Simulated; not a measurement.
Timings for Mg3TiN3: PBE and r²SCAN

The system is a crystal of composition Mg3TiN3. A run at the r²SCAN level (14 atoms, 6×6×8 k mesh) needed 1.9 min, on 1 thread of an Intel Xeon at 2.7 GHz. Every run below took under five minutes.

Cell: 14 atoms, space group Cmcm, edges of 6.544, 6.544 and 4.307 Å, angles of 90°, 90° and 103.9°, 12.79 Å³ per atom. Single points with forces and stress, run with an electronic-structure code. Settings: a 6×6×8 k mesh; no spin polarisation. Each one ran with 1 thread of an Intel Xeon at 2.7 GHz.

Method  Basis        Gap (eV)  Pressure (GPa)  Largest force (eV/Å)  Wall time  Notes
PBE     PAW, 420 eV  none      0.0             0.002                 4.2 min    also bands on a path, DOS, populations and fields on a grid
r²SCAN  PAW, 500 eV  none      −2.7            0.149                 1.9 min

No ratio is drawn from the two times, since the runs differ in settings.

The r²SCAN run was launched with:
    dft run input.yaml --threads 1 --pin off --max-ram 2560MiB --backend cpu --events-out ev --progress --plain --runs-dir out

Each time is the wall time of a single run on a host shared with other jobs, which makes it rough. The program was a development build of December 2026, and later builds may differ in speed. Results belong to these settings; their convergence is not shown here.
